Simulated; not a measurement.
# Timings for C2F2LiO: HF and r²SCAN

C2F2LiO (SMILES [F][Li-][O+]=C=[C]F) has 6 atoms, and is taken here as neutral and with spin multiplicity 2. A run at the r²SCAN-D4/def2-SVP level (79 basis functions) needed 5.7 s, on 1 thread of an Arm Neoverse V1.

Neighbour distances include: C–F 1.30 Å, C–O 1.19 Å, C–C 1.26 Å, Li–F 1.59 Å. Single points, computed with an electronic-structure code. Settings: unrestricted. Each one ran with 1 thread of an Arm Neoverse V1.

| Method | Basis | Energy (hartree) | Wall time | Notes |
| --- | --- | --- | --- | --- |
| r²SCAN-D4 | def2-SVP (79 functions) | −358.12526 | 5.7 s | no search from other starts |
| HF | STO-3G (30 functions) | −351.95954 | 1.0 s |  |

No ratio is drawn from the two times, since the runs differ in settings. ⟨S²⟩ of the unrestricted determinant reaches 1.23, against 0.75 for a pure spin state.

The r²SCAN-D4/def2-SVP run was launched with `dft run input.yaml --threads 1 --pin off --max-ram 2610MiB --events-out events.jsonl --progress --plain --runs-dir runs`.

Times are wall-clock times, each measured once on a host shared with other jobs, which makes it rough. The times of the program are those of a development build of December 2026. Unless noted, its times include a search for a lower state from other starts. Results belong to these settings; their convergence is not shown here.
